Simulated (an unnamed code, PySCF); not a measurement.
The cost of calculations on C3H5N3

C3H5N3 (SMILES Cn1nccn1) has 11 atoms, and is taken here as neutral and with spin multiplicity 1. An NMR calculation at the B3LYP/pcSseg-2 level (286 basis functions) took 32 s in PySCF, on 1 thread of an Intel Xeon Platinum 8488C (Sapphire Rapids).

Neighbour distances: N–N 1.31 to 1.32 Å, C–N 1.33 to 1.44 Å, C–C 1.40 Å, C–H 1.09 to 1.10 Å. NMR calculations, computed with PySCF 2.14.0 (with in-house routines). Settings: pcSseg-2 (286 functions); density fitting. Hardware for each run: 1 thread of an Intel Xeon Platinum 8488C (Sapphire Rapids).

Method    Mean C shielding (ppm)  Mean H shielding (ppm)  HOMO–LUMO gap (eV)  Wall time
B97-D     74.0                    25.98                   5.31                44 s
KT2       80.9                    25.76                   5.36                44 s
B3LYP     70.0                    25.92                   6.95                32 s
PBE0      75.1                    25.77                   7.42                33 s
mPW1PW91  74.3                    25.82                   7.42                33 s

At the same numerical settings on the same kind of machine, PBE0 took about 0.75 times as long as B97-D. A ratio under one can come from fewer iterations or a quieter host.

Another geometry was used too. Neighbour distances: N–N 1.31 Å, C–N 1.33 to 1.43 Å, C–C 1.40 Å, C–H 1.07 to 1.09 Å. Single point, run with the unnamed code. Settings: def2-SVP (109 functions); no search from other starts; r²SCAN-D4 on 2 threads of an Arm Neoverse N1. Result: energy −281.18232 hartree.

The r²SCAN-D4/def2-SVP run was launched with:
    dft run input.yaml --threads 2 --pin off --max-ram 4350MiB --events-out events.jsonl --progress --plain --runs-dir runs

Times are wall-clock times, each measured once on a host shared with other jobs, which makes it rough. Results belong to these settings; their convergence is not shown here.
